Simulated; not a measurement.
# Timings for Cd2TeF2: PBE, CCSD(T) and more

Cd2TeF2 has 5 atoms, and is taken here with a charge of +1 and with spin multiplicity 2. A run at the CCSD(T)/def2-SVP level (116 basis functions) took 3.0 min, on 4 threads of an Arm Neoverse V2, building on an earlier run. Every run below took under five minutes.

Neighbour distances: Cd–Te 2.61 Å, Cd–Cd 3.55 Å, Cd–F 1.94 Å. Single points, run with an electronic-structure code. Settings: unrestricted; no search from other starts; core potential; started from an earlier run. Each run used 4 threads of an Arm Neoverse V2.
- PBE-D4 (def2-TZVP, 192 functions): 3.7 s; energy −802.94889 hartree
- r²SCAN-D4 (def2-TZVP, 192 functions): 10 s; energy −803.26638 hartree
- PBE0-D4 (def2-TZVP, 192 functions): 7.0 s; energy −802.93324 hartree
- CCSD(T) (def2-SVP, 116 functions; 6 frozen orbitals): 3.0 min; energy −800.38863 hartree, correlation energy −1.20654 hartree

No ratio to PBE-D4/def2-TZVP is drawn for r²SCAN-D4/def2-TZVP, PBE0-D4/def2-TZVP or CCSD(T)/def2-SVP, because of different settings or a start from an earlier run.

The CCSD(T)/def2-SVP run was launched with `dft run in.yaml --threads 4 --pin off --events-out ev --progress --plain --max-ram 3916MiB`.

Each time is the wall time of a single run on a host shared with other jobs, which makes it rough. The times of the program are those of a development build of December 2026. Results belong to these settings; their convergence is not shown here.
